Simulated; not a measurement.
# Timings for LiHf7O16: PBE, HSE06 and more

The system is a supercell of composition LiHf7O16 with a charge of −1 per cell. A run at the HSE06 level (24 atoms, 1×1×1 shifted k mesh) took 11 s, on one NVIDIA H100 GPU and 2 threads of an AMD EPYC 7R13 (Zen 3), building on an earlier run. Every run below took under a minute.

Cell: 24 atoms, edges of 7.192, 7.352 and 7.330 Å, angles of 58.7°, 60.8° and 60.5°, 11.41 Å³ per atom. Single points with forces, run with an electronic-structure code. Settings: a 1×1×1 shifted k mesh; no spin polarisation. Hardware for each run: one NVIDIA H100 GPU and 2 threads of an AMD EPYC 7R13 (Zen 3).

| Method | Basis | Gap (eV) | Largest force (eV/Å) | Wall time | Notes |
| --- | --- | --- | --- | --- | --- |
| PBE | PAW (an earlier set), 550 eV | 0.09 | 0.028 | 1.9 s |  |
| r²SCAN | PAW (an earlier set), 500 eV | 0.09 | 0.184 | 2.1 s |  |
| HSE06 | PAW (an earlier set), 420 eV | 0.68 | 0.353 | 11 s | started from an earlier run; also populations and analysis of states |

No ratio to PBE is drawn for r²SCAN or HSE06, since the runs differ in settings. At one k point in this cell, the results of HSE06 may be off.

Each time is the wall time of a single run on a shared host, where other jobs can slow it. Other jobs may have used the GPU too. The program was a development build of December 2026, and later builds may differ in speed. Gaps lie between the cell's highest filled and lowest empty level on the k mesh. The 1×1×1 mesh is coarse, and a denser one would cost more. The results hold for the settings shown, and need not be converged.
